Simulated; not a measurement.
Timings for C4H4N2: HF and r²SCAN

C4H4N2 (SMILES C=C(C#N)C=N) has 10 atoms, and is taken here as neutral and with spin multiplicity 1. A run at the r²SCAN-D4/def2-SVP level (104 basis functions) finished in 1.7 s, on 4 threads of an Arm Neoverse N1. Every run below took under ten seconds.

Neighbour distances: C–N 1.15 to 1.25 Å, C–C 1.34 to 1.48 Å, N–H 1.02 Å, C–H 1.08 to 1.09 Å. Single points, run with an electronic-structure code. Hardware for each run: 4 threads of an Arm Neoverse N1.

Method     Basis                     Energy (hartree)  Wall time  Notes
r²SCAN-D4  def2-SVP (104 functions)  −263.91155        1.7 s      no search from other starts
HF         STO-3G (34 functions)     −259.31251        0.16 s

No ratio is drawn from the two times, since the runs differ in settings.

The r²SCAN-D4/def2-SVP run was launched with:
    dft run input.yaml --threads 4 --pin off --max-ram 8700MiB --events-out events.jsonl --progress --plain --runs-dir runs

Times are wall-clock times, each measured once on a host shared with other jobs, which makes it rough. The times of the program are those of a development build of December 2026. Unless noted, its times include a search for a lower state from other starts. The results hold for the settings shown, and need not be converged.
